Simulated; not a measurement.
How long does CCSD(T) take for AlSi2H7S?

AlSi2H7S (SMILES [SiH3][AlH][S][SiH3]) has 11 atoms, and is taken here as neutral and with spin multiplicity 1. A run at the CCSD(T)/def2-TZVPP level (266 basis functions) finished in 77 s, on 4 threads of an Arm Neoverse V2.

Neighbour distances include: Si–S 2.14 Å, Al–S 2.19 Å, Al–Si 2.45 Å, Si–H 1.48 to 1.49 Å. Single points, run with an electronic-structure code. Each one ran with 4 threads of an Arm Neoverse V2.

Method     Basis                       Energy (hartree)  Correlation energy (hartree)  HOMO–LUMO gap (eV)  Dipole (D)  Wall time  Notes
LDA        def2-TZVPP (266 functions)  −1219.09137       –                             3.83                –           1.3 s
BLYP-D4    def2-TZVPP (266 functions)  −1223.90203       –                             3.96                –           1.9 s
B97M-V     def2-TZVPP (266 functions)  −1223.60078       –                             4.34                –           9.0 s
r²SCAN-D4  def2-TZVPP (266 functions)  −1223.79512       –                             4.41                0.75        4.8 s      also forces
HSE06-D4   def2-TZVPP (266 functions)  −1223.38074       –                             5.00                –           3.5 s
LC-ωPBE    def2-TZVPP (266 functions)  −1223.52404       –                             10.30               –           2.7 s
PBE0-D4    def2-TZVPP (266 functions)  −1223.40874       –                             5.76                –           3.3 s
PBE-QIDH   def2-TZVPP (266 functions)  −1223.05594       –                             –                   –           5.5 s      20 frozen orbitals
MP2        def2-QZVPP (490 functions)  −1222.07536       −0.55076                      –                   –           18 s       20 frozen orbitals
RPA@PBE    def2-TZVPP (266 functions)  −1222.41302       −0.98835                      –                   –           4.2 s      20 frozen orbitals
CCSD(T)    def2-TZVPP (266 functions)  −1222.09344       −0.60483                      –                   –           77 s       20 frozen orbitals

At the same numerical settings on the same kind of machine, PBE-QIDH/def2-TZVPP took about 4.2 times as long as LDA/def2-TZVPP, RPA@PBE/def2-TZVPP about 3.2 times and CCSD(T)/def2-TZVPP about 59 times. No ratio to LDA/def2-TZVPP is drawn for r²SCAN-D4/def2-TZVPP or MP2/def2-QZVPP, since the runs differ in settings.

The CCSD(T)/def2-TZVPP run was launched with:
    dft run in.yaml --threads 4 --pin off --events-out ev --progress --plain --max-ram 10444MiB

Times are wall-clock times, each measured once on a shared host, where other jobs can slow it. The program was a development build of December 2026, and later builds may differ in speed. Unless noted, its times include a search for a lower state from other starts. The results hold for the settings shown, and need not be converged.
